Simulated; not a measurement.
# What PBE and PBE0 cost for C2H7BrSi

C2H7BrSi has 11 atoms, and is taken here with a charge of +1 and with spin multiplicity 2. A run at the PBE0-D4/def2-TZVP level (189 basis functions) needed 11 s, on 4 threads of an Intel Xeon at 2.7 GHz, building on an earlier run.

Neighbour distances: Si–Br 2.25 Å, Si–C 1.87 Å, Si–H 1.49 Å, C–H 1.10 Å. Single points, run with an electronic-structure code. Settings: def2-TZVP (189 functions); unrestricted; no search from other starts; started from an earlier run. Each run used 4 threads of an Intel Xeon at 2.7 GHz.
- PBE-D4: 6.0 s; energy −2943.17393 hartree
- r²SCAN-D4: 11 s; energy −2943.72744 hartree
- PBE0-D4: 11 s; energy −2943.29875 hartree

No ratio to PBE-D4 is drawn for r²SCAN-D4 or PBE0-D4, because of a start from an earlier run.

The PBE0-D4 run was launched with `dft run in.yaml --threads 4 --pin off --events-out ev --progress --plain --max-ram 3916MiB`.

Each time is the wall time of a single run on a shared host, where other jobs can slow it. The program was a development build of December 2026, and later builds may differ in speed. The results hold for the settings shown, and need not be converged.
